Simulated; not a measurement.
# The cost of calculations on C3H3BrN2O

C3H3BrN2O (SMILES Nc1ocnc1Br) has 10 atoms, and is taken here as neutral and with spin multiplicity 1. A run at the CCSD(T)/def2-SVP level (131 basis functions) took 29 s, on 4 threads of an Arm Neoverse V1. Every run below took under a minute.

Neighbour distances include: C–Br 1.88 Å, C–O 1.36 to 1.37 Å, C–N 1.29 to 1.38 Å, C–C 1.37 Å. Single points, run with an electronic-structure code. Hardware for each run: 4 threads of an Arm Neoverse V1.
- PBE0 (def2-SVPD, 188 functions; also forces): 5.7 s; energy −2873.84689 hartree, HOMO–LUMO gap 6.05 eV, dipole 3.27 D
- MP2 (def2-TZVPP, 276 functions; 15 frozen orbitals): 10 s; energy −2872.99206 hartree, correlation energy −1.38020 hartree
- CCSD(T) (def2-SVP, 131 functions; 15 frozen orbitals): 29 s; energy −2872.13523 hartree, correlation energy −1.18742 hartree

No ratio to PBE0/def2-SVPD is drawn for MP2/def2-TZVPP or CCSD(T)/def2-SVP, since the runs differ in settings.

Another geometry was used too. Neighbour distances include: C–Br 1.87 Å, C–O 1.35 to 1.36 Å, C–N 1.29 to 1.36 Å, C–C 1.37 Å. Single point, run with an electronic-structure code. Settings: def2-SVP (131 functions); no search from other starts. r²SCAN-D4 took 2.1 s on 4 threads of an Arm Neoverse V1. Result: energy −2874.28474 hartree.

The CCSD(T)/def2-SVP run was launched with `dft run input.yaml --threads 4 --pin off --max-ram 7830MiB --events-out events.jsonl --progress --plain --runs-dir runs`.

Each time is the wall time of a single run on a host shared with other jobs, which makes it rough. The program was a development build of December 2026, and later builds may differ in speed. Unless noted, its times include a search for a lower state from other starts. Results belong to these settings; their convergence is not shown here.
